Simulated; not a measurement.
# AgO at 10 levels of theory: results, times and hardware

AgO has 2 atoms, and is taken here as neutral and with spin multiplicity 4, which need not be its ground state. A run at the CCSD(T)/def2-QZVPP level (145 basis functions) took 15 s, on one NVIDIA H100 GPU and 2 threads of an AMD EPYC 7R13 (Zen 3). Every run below took under a minute.

Neighbour distances: Ag–O 2.00 Å. Single points, run with an electronic-structure code. Settings: def2-QZVPP (145 functions); unrestricted; core potential.

| Method | Energy (hartree) | Correlation energy (hartree) | Wall time | Hardware | Notes |
| --- | --- | --- | --- | --- | --- |
| BLYP | −222.05224 | – | 7.0 s | 1 × NVIDIA H100 + 2 threads, AMD EPYC 7R13 (Zen 3) |  |
| PBE | −222.01935 | – | 7.0 s | 1 × NVIDIA H100 + 2 threads, AMD EPYC 7R13 (Zen 3) |  |
| B97M-V | −222.04418 | – | 16 s | 1 × NVIDIA H100 + 2 threads, AMD EPYC 7R13 (Zen 3) |  |
| r²SCAN | −222.09682 | – | 5.5 s | 1 × NVIDIA H100 + 2 threads, AMD EPYC 7R13 (Zen 3) |  |
| HF | −220.89540 | – | 9.0 s | 1 thread, AMD EPYC 7R13 (Zen 3) |  |
| B3LYP | −222.13038 | – | 4.1 s | 1 × NVIDIA H100 + 2 threads, AMD EPYC 7R13 (Zen 3) |  |
| PBE0 | −221.98729 | – | 3.4 s | 1 × NVIDIA H100 + 2 threads, AMD EPYC 7R13 (Zen 3) |  |
| ωB97M-V | −221.97645 | – | 4.7 s | 1 × NVIDIA H100 + 2 threads, AMD EPYC 7R13 (Zen 3) |  |
| B2PLYP | −221.86917 | – | 4.3 s | 1 × NVIDIA H100 + 2 threads, AMD EPYC 7R13 (Zen 3) | 5 frozen orbitals |
| CCSD(T) | −221.50178 | −0.60637 | 15 s | 1 × NVIDIA H100 + 2 threads, AMD EPYC 7R13 (Zen 3) | 5 frozen orbitals |

No ratio to PBE is drawn for the higher levels, because of searches for a lower state.

The CCSD(T) run was launched with `dft run in.yaml --threads 2 --pin off --events-out ev --progress --plain --max-ram 16896MiB --backend cuda --devices 0, --max-vram 18GiB`.

Each time is the wall time of a single run on a shared host, where other jobs can slow it. Other jobs may have used the GPU too. The program was a development build of December 2026, and later builds may differ in speed. Unless noted, its times include a search for a lower state from other starts. Results belong to these settings; their convergence is not shown here.
